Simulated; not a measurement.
# BaNi2P2O8 at 2 levels of theory: results, times and hardware

The system is a crystal of composition BaNi2P2O8. A run at the r²SCAN level (13 atoms, 5×5×5 k mesh) took 13 s, on 4 threads of an Intel Xeon Platinum 8488C (Sapphire Rapids). Every run below took under a minute.

Cell: 13 atoms, space group R-3, edges of 8.238 Å, angles of 33.9°, 11.91 Å³ per atom. Single points with forces and stress, computed with an electronic-structure code. Settings: a 5×5×5 k mesh; no spin polarisation. Hardware for each run: 4 threads of an Intel Xeon Platinum 8488C (Sapphire Rapids).

| Method | Basis | Gap (eV) | Pressure (GPa) | Largest force (eV/Å) | Wall time | Notes |
| --- | --- | --- | --- | --- | --- | --- |
| PBE | PAW (an earlier set), 420 eV | 0.05 | 5.4 | 1.347 | 6.3 s |  |
| r²SCAN | PAW (an earlier set), 500 eV | 0.06 | −0.3 | 0.643 | 13 s | also fields on a grid |

No ratio is drawn from the two times, since the runs differ in settings. The forces show that the atoms are well away from equilibrium.

The r²SCAN run was launched with `dft run input.yaml --threads 4 --pin off --max-ram 10240MiB --backend cpu --events-out ev --progress --plain --runs-dir out`.

Times are wall-clock times, each measured once on a shared host, where other jobs can slow it. The program was a development build of December 2026, and later builds may differ in speed. Gaps are read on the k mesh, which can miss the band edges. Results belong to these settings; their convergence is not shown here.
